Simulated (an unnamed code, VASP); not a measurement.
# Timings for Na2BrCl: r²SCAN

The system is a crystal of composition Na2BrCl. A relaxation of cell and atoms at the r²SCAN+rVV10 level (8 atoms, 4×4×4 k mesh) needed 2.7 h in VASP, with 1 MPI rank on an Intel Xeon.

Starting cell: 8 atoms, space group Cmcm, edges of 5.604, 5.604 and 7.610 Å, angles of 90°, 90° and 95.2°, 29.75 Å³ per atom. Relaxation of cell and atoms, run with VASP 6.6.1. Settings: plane waves to 550 eV with PAW (Br, Cl, Na_pv); a 4×4×4 k mesh; no spin polarisation. r²SCAN+rVV10 took 2.7 h with 1 MPI rank on an Intel Xeon. Result: relaxed volume 28.66 Å³/atom, gap 4.03 eV.

The time of r²SCAN+rVV10 includes a first relaxation with PBE, which took 15 min.

Starting cell: 8 atoms, space group Cmcm, edges of 5.849, 5.849 and 5.822 Å, angles of 90°, 90° and 73.7°, 23.90 Å³ per atom. Relaxation of cell and atoms, computed with the unnamed code. Settings: plane waves to 420 eV with PAW; a 4×4×4 k mesh; no spin polarisation; PBEsol. Result: relaxed volume 29.75 Å³/atom, gap 3.45 eV.

Each step of the r²SCAN+rVV10 run was launched with `mpirun -np 1 vasp_std > vasp.out`.

Each time is the wall time of a single run on a host shared with other jobs, which makes it rough. The unnamed code was a development build of December 2026. Gaps are read on the k mesh, which can miss the band edges. Results belong to these settings; their convergence is not shown here.
